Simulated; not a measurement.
# C3H8N2Si2: results and run times by method

C3H8N2Si2 has 15 atoms, and is taken here as neutral and with spin multiplicity 1. A run at the r²SCAN-D4/def2-SVP level (146 basis functions) needed 2.0 s, on 4 threads of an Arm Neoverse V1. Every run below took under ten seconds.

Neighbour distances include: Si–Si 2.61 Å, Si–N 1.74 Å, Si–C 1.84 Å, C–C 1.20 to 1.45 Å. Single points, run with an electronic-structure code. Hardware for each run: 4 threads of an Arm Neoverse V1.

| Method | Basis | Energy (hartree) | Wall time | Notes |
| --- | --- | --- | --- | --- |
| r²SCAN-D4 | def2-SVP (146 functions) | −807.11628 | 2.0 s | no search from other starts |
| HF | STO-3G (51 functions) | −795.56960 | 0.20 s |  |

No cost ratio is given, since the runs differ in settings.

The r²SCAN-D4/def2-SVP run was launched with `dft run input.yaml --threads 4 --pin off --max-ram 7830MiB --events-out events.jsonl --progress --plain --runs-dir runs`.

Each time is the wall time of a single run on a host shared with other jobs, which makes it rough. The times of the program are those of a development build of December 2026. Unless noted, its times include a search for a lower state from other starts. Results belong to these settings; their convergence is not shown here.
